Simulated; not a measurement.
# The cost of calculations on GaH4O

GaH4O has 6 atoms, and is taken here with a charge of +1 and with spin multiplicity 1. A run at the CCSD(T)/def2-TZVPP level (135 basis functions) took 9.5 s, on 2 threads of an Arm Neoverse V2.

Neighbour distances: Ga–H 1.54 to 1.56 Å, O–H 0.96 Å. No bond of normal length joins H2O and GaH2, which come within 1.81 Å. Single points, run with an electronic-structure code. Settings: def2-TZVPP (135 functions). Each run used 2 threads of an Arm Neoverse V2.
- PBE-D4: 0.95 s; energy −2001.83630 hartree
- r²SCAN-D4: 1.9 s; energy −2002.15650 hartree
- B3LYP-D4: 1.2 s; energy −2002.27263 hartree
- PBE0-D4: 1.1 s; energy −2001.87556 hartree, HOMO–LUMO gap 6.12 eV
- ωB97M-V: 4.2 s; energy −2002.07134 hartree
- CCSD(T) (10 frozen orbitals): 9.5 s; energy −2000.69300 hartree, correlation energy −0.49931 hartree

With matching settings and hardware, ωB97M-V took about 2.2 times as long as r²SCAN-D4, and CCSD(T) about 5.1 times.

The CCSD(T) run was launched with `dft run in.yaml --threads 2 --pin off --events-out ev --progress --plain --max-ram 4352MiB`.

Times are wall-clock times, each measured once on a shared host, where other jobs can slow it. The times of the program are those of a development build of December 2026. Unless noted, its times include a search for a lower state from other starts. Results belong to these settings; their convergence is not shown here.
